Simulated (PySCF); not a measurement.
# C5H5O2: results and run times by method

C5H5O2 (SMILES C=CC=CC(=O)[O-]) has 12 atoms, and is taken here with a charge of −1 and with spin multiplicity 1. An NMR calculation at the PBE0/pcSseg-1 level (144 basis functions) took 24 s in PySCF, on 1 thread of an Arm Neoverse N1.

Neighbour distances: C–O 1.24 Å, C–C 1.33 to 1.55 Å, C–H 1.08 to 1.09 Å. NMR calculations, computed with PySCF 2.14.0 (with in-house routines). Settings: density fitting. Each run used 1 thread of an Arm Neoverse N1.

| Method | Basis | Mean C shielding (ppm) | Mean H shielding (ppm) | HOMO–LUMO gap (eV) | Wall time | Notes |
| --- | --- | --- | --- | --- | --- | --- |
| KT2 | 6-31G* (108 functions) | 74.3 | 26.69 | 2.06 | 22 s |  |
| OPBE | pcSseg-1 (144 functions) | 52.4 | 25.36 | 1.89 | 40 s | also field gradients, a triplet excitation and fields on a grid |
| PBE0 | pcSseg-1 (144 functions) | 43.1 | 25.47 | 4.39 | 24 s | also field gradients and a triplet excitation |

No ratio to KT2/6-31G* is drawn for PBE0/pcSseg-1, since the runs differ in settings.

Each time is the wall time of a single run on a shared host, where other jobs can slow it. Results belong to these settings; their convergence is not shown here.
